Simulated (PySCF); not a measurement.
What PBE and B3LYP cost for C12H22O2

C12H22O2 (SMILES CC(=O)OC1CC(C)CCC1C(C)C) has 36 atoms, and is taken here as neutral and with spin multiplicity 1. An NMR calculation at the B3LYP/pcSseg-1 level (348 basis functions) took 4.7 min in PySCF, on 1 thread of an AMD EPYC 9R14 (Zen 4).

Neighbour distances: C–O 1.20 to 1.44 Å, C–C 1.51 to 1.54 Å, C–H 1.09 to 1.10 Å. NMR calculations, computed with PySCF 2.14.0 (with in-house routines). Settings: pcSseg-1 (348 functions); density fitting. Hardware for each run: 1 thread of an AMD EPYC 9R14 (Zen 4).

Method  Mean C shielding (ppm)  Mean H shielding (ppm)  HOMO–LUMO gap (eV)  Wall time
PBE     134.4                   30.13                   5.55                5.5 min
B3LYP   133.4                   30.36                   7.81                4.7 min
PBE0    139.9                   30.26                   8.37                4.6 min

No ratio to PBE is drawn for B3LYP or PBE0, because of possibly different loads on the hosts. A busy host probably lengthened the runs of PBE, B3LYP and PBE0.

Each time is the wall time of a single run on a host shared with other jobs, which makes it rough. The results hold for the settings shown, and need not be converged.
